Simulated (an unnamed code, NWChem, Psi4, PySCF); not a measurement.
# BH3S2 at 15 levels of theory: results, times and hardware

BH3S2 (SMILES SBS) has 6 atoms, and is taken here as neutral and with spin multiplicity 1. A run at the CCSD(T)/aug-cc-pVDZ level (104 basis functions) needed 36 s in the unnamed code, on 1 thread of an Arm Neoverse N1.

Neighbour distances: B–S 1.78 to 1.79 Å, S–H 1.34 to 1.35 Å, B–H 1.19 Å. Single points, run with the unnamed code. Settings: aug-cc-pVDZ (104 functions). Each run used 1 thread of an Arm Neoverse N1.

| Method | Energy (hartree) | Correlation energy (hartree) | HOMO–LUMO gap (eV) | Wall time | Notes |
| --- | --- | --- | --- | --- | --- |
| BLYP | −823.07071 | – | 4.61 | 14 s |  |
| PBE | −822.70945 | – | 4.61 | 12 s |  |
| r²SCAN | −823.02753 | – | 5.15 | 24 s |  |
| HF | −821.55814 | – | 11.23 | 6.6 s |  |
| B3LYP | −823.13847 | – | 6.22 | 15 s |  |
| PBE0 | −822.78544 | – | 6.63 | 15 s |  |
| ωB97M-V | −823.03572 | – | 10.10 | 1.9 min |  |
| B2PLYP | −822.79112 | – | – | 24 s | 11 frozen orbitals |
| MP2 | −821.93299 | −0.37485 | – | 7.2 s | 11 frozen orbitals |
| RPA@PBE | −822.17674 | −0.64674 | – | 21 s | 11 frozen orbitals |
| CCSD(T) | −821.99056 | −0.43242 | – | 36 s | 11 frozen orbitals |

At the same numerical settings on the same kind of machine, PBE0 took about 1.2 times as long as PBE, MP2 about 0.59 times and RPA@PBE about 1.7 times. A ratio under one can come from fewer iterations or a quieter host. No ratio to PBE is drawn for some of the others, because of different settings or possibly different loads on the hosts. MP2 gives 87 % of the correlation energy of CCSD(T).

The geometry is the same as above. Single points, run with Psi4 1.11.

| Method | Basis | Energy (hartree) | Correlation energy (hartree) | HOMO–LUMO gap (eV) | Dipole (D) | Notes |
| --- | --- | --- | --- | --- | --- | --- |
| PBE | aug-cc-pVDZ (104 functions) | −822.70945 | – | 4.61 | 0.75 | also forces |
| r²SCAN | aug-cc-pVDZ (104 functions) | −823.02759 | – | 5.16 | 0.79 |  |
| HF | def2-SVP (65 functions) | −821.27908 | – | 13.07 | 1.00 | also forces |
| PBE0 | def2-SVP (65 functions) | −822.50710 | – | 6.80 | 0.93 | also forces |
| MP3 | aug-cc-pVDZ (104 functions) | −821.97166 | −0.41371 | – | – | 11 frozen orbitals; Cholesky decomposition |

No ratio to PBE/aug-cc-pVDZ is drawn for r²SCAN/aug-cc-pVDZ, PBE0/def2-SVP or MP3/aug-cc-pVDZ, since the runs differ in hardware or settings.

The geometry is the same as above. Single points, computed with NWChem 7.3.0.

| Method | Basis | Energy (hartree) | Correlation energy (hartree) | Dipole (D) | Notes |
| --- | --- | --- | --- | --- | --- |
| SVWN5 | aug-cc-pVDZ (104 functions) | −820.05604 | – | 0.78 | also forces |
| PBE0 | def2-SVP | −822.50710 | – | – | also forces |
| B2PLYP | def2-SVPD (98 functions) | −822.52343 | – | – | 11 frozen orbitals |
| MP2 | 6-31G* (56 functions) | −821.81755 | −0.31749 | – | 11 frozen orbitals |

No ratio to SVWN5/aug-cc-pVDZ is drawn for PBE0/def2-SVP, B2PLYP/def2-SVPD or MP2/6-31G*, since the runs differ in hardware and settings.

The geometry is the same as above. Single points, computed with PySCF 2.14.0.

| Method | Basis | Energy (hartree) | Correlation energy (hartree) | HOMO–LUMO gap (eV) | Dipole (D) | Notes |
| --- | --- | --- | --- | --- | --- | --- |
| LC-BLYP | def2-mTZVPP (88 functions) | −822.55438 | – | 10.81 | 0.85 | density fitting with cc-pvtz-jkfit |
| MP2 | LANL08 (60 functions) | −46.51537 | −0.22826 | – | – | 1 frozen orbital; core potential |
| CCSD | 6-311+G* (91 functions) | −821.93533 | −0.38090 | – | – | 11 frozen orbitals |

No ratio to LC-BLYP/def2-mTZVPP is drawn for MP2/LANL08 or CCSD/6-311+G*, since the runs differ in hardware and settings.

The CCSD(T)/aug-cc-pVDZ run was launched with `dft run input.yaml --threads 1 --pin off --max-ram 2610MiB --events-out events.jsonl --progress --plain --runs-dir runs`.

Each time is the wall time of a single run on a shared host, where other jobs can slow it. The times of the unnamed code are those of a development build of December 2026. Unless noted, its times include a search for a lower state from other starts. Results belong to these settings; their convergence is not shown here.
